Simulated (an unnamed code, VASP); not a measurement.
# What HSE06 cost for Mg12Zn8O20

The system is an interface cell of composition Mg12Zn8O20. A run at the HSE06 level (40 atoms, 3×4×1 k mesh) needed 52 s in the unnamed code, on one NVIDIA H100 GPU and 4 threads of an AMD EPYC 7R13 (Zen 3).

Cell: 40 atoms, edges of 5.331, 3.302 and 27.594 Å, angles of 90°. Single points with forces, populations and analysis of states, computed with the unnamed code. Settings: a 3×4×1 k mesh; no spin polarisation. Each run used one NVIDIA H100 GPU and 4 threads of an AMD EPYC 7R13 (Zen 3).
- r²SCAN (plane waves to 500 eV with PAW): 13 s; gap 1.75 eV, largest force 0.096 eV/Å
- HSE06 (plane waves to 420 eV with PAW): 52 s; gap 3.00 eV, largest force 0.165 eV/Å

No cost ratio is given, since the runs differ in settings.

The cell is the same as above. Single points with forces and stress, computed with VASP 6.6.1. Settings: no spin polarisation.
- PBEsol (plane waves to 520 eV with PAW (Mg, O, Zn); 4×6×1 mesh; also fields on a grid): gap 1.23 eV, largest force 0.072 eV/Å
- r²SCAN (plane waves to 580 eV with PAW (Mg, O, Zn); 3×4×1 mesh): gap 1.75 eV, largest force 0.168 eV/Å

The HSE06 run was launched with `dft run in.yaml --threads 4 --pin off --max-ram 61750MiB --runs-dir r --events-out ev --progress --plain --backend cuda --devices 0, --max-vram 37GiB`.

Each time is the wall time of a single run on a shared host, where other jobs can slow it. Other jobs may have used the GPU too. The unnamed code was a development build of December 2026, and later builds may differ in speed. Gaps lie between the cell's highest filled and lowest empty level on the k mesh. Results belong to these settings; their convergence is not shown here.
